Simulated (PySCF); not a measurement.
# C6H9FO: results and run times by method

C6H9FO (SMILES CC1C=C(F)C(C)O1) has 17 atoms, and is taken here as neutral and with spin multiplicity 1. An NMR calculation at the PBE0/pcSseg-1 level (181 basis functions) needed 33 s in PySCF, on 1 thread of an Arm Neoverse V1. Every run below took under a minute.

Neighbour distances: C–F 1.34 Å, C–O 1.42 to 1.43 Å, C–C 1.32 to 1.53 Å, C–H 1.07 to 1.10 Å. NMR calculations, computed with PySCF 2.14.0 (with in-house routines). Settings: density fitting. Each run used 1 thread of an Arm Neoverse V1.

| Method | Basis | Mean C shielding (ppm) | Mean H shielding (ppm) | HOMO–LUMO gap (eV) | Wall time | Notes |
| --- | --- | --- | --- | --- | --- | --- |
| KT3 | def2-SVP (157 functions) | 118.5 | 29.46 | 5.21 | 36 s |  |
| PBE0 | pcSseg-1 (181 functions) | 104.1 | 29.15 | 7.37 | 33 s | also field gradients |

No cost ratio is given, since the runs differ in settings.

Times are wall-clock times, each measured once on a host shared with other jobs, which makes it rough. Results belong to these settings; their convergence is not shown here.
